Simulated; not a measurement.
# How long does CCSD(T) take for C3H5B3N4?

C3H5B3N4 (SMILES C#CN1BNB(C#N)NB1) has 15 atoms, and is taken here as neutral and with spin multiplicity 1. A run at the CCSD(T)/def2-SVP level (165 basis functions) needed 3.3 min, on 2 threads of an Intel Xeon at 2.5 GHz (Skylake/Cascade Lake). Every run below took under five minutes.

Neighbour distances include: C–N 1.16 to 1.36 Å, C–C 1.21 Å, B–N 1.42 to 1.45 Å, B–C 1.55 Å. Single points, run with an electronic-structure code. Each one ran with 2 threads of an Intel Xeon at 2.5 GHz (Skylake/Cascade Lake).
- MP2 (def2-TZVPP, 380 functions; 10 frozen orbitals): 56 s; energy −410.22605 hartree, correlation energy −1.51220 hartree
- CCSD(T) (def2-SVP, 165 functions; 10 frozen orbitals): 3.3 min; energy −409.59811 hartree, correlation energy −1.34257 hartree

No ratio is drawn from the two times, since the runs differ in settings.

Another geometry was used too. Neighbour distances include: C–N 1.15 to 1.35 Å, C–C 1.20 Å, B–N 1.42 to 1.43 Å, B–C 1.53 Å. Single point, run with an electronic-structure code. Settings: def2-SVP (165 functions); no search from other starts. r²SCAN-D4 took 6.0 s on 2 threads of an Intel Xeon at 2.5 GHz (Skylake/Cascade Lake). Result: energy −410.50668 hartree, HOMO–LUMO gap 4.12 eV.

The CCSD(T)/def2-SVP run was launched with `dft run input.yaml --threads 2 --pin off --max-ram 5220MiB --events-out events.jsonl --progress --plain --runs-dir runs`.

Each time is the wall time of a single run on a shared host, where other jobs can slow it. The program was a development build of December 2026, and later builds may differ in speed. Unless noted, its times include a search for a lower state from other starts. Results belong to these settings; their convergence is not shown here.
